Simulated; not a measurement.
How long does r²SCAN0 take for C4H5F?

C4H5F has 10 atoms, and is taken here with a charge of −1 and with spin multiplicity 2. A run at the r²SCAN0-D3(BJ)/def2-mTZVPP level (125 basis functions) needed 3.9 s, on 4 threads of an Arm Neoverse V1. Every run below took under ten seconds.

Neighbour distances: C–F 1.34 Å, C–C 1.33 to 1.45 Å, C–H 1.08 to 1.09 Å. Single point, run with an electronic-structure code. Settings: def2-mTZVPP (125 functions); unrestricted. r²SCAN0-D3(BJ) took 3.9 s on 4 threads of an Arm Neoverse V1. Result: energy −255.12457 hartree.

Another geometry was used too. Neighbour distances: C–F 1.40 Å, C–C 1.30 to 1.43 Å, C–H 1.08 to 1.10 Å. The geometry need not be a minimum. Single point with forces, run with an electronic-structure code. Settings: def2-TZVPP (225 functions); unrestricted; density fitting. RPBE took 3.0 s on 4 threads of an Arm Neoverse V1. Result: energy −255.29491 hartree.

The r²SCAN0-D3(BJ)/def2-mTZVPP run was launched with:
    dft run in.yaml --threads 4 --pin off --events-out ev --progress --plain --max-ram 10444MiB

Each time is the wall time of a single run on a shared host, where other jobs can slow it. The times of the program are those of a development build of December 2026. Unless noted, its times include a search for a lower state from other starts. Results belong to these settings; their convergence is not shown here.
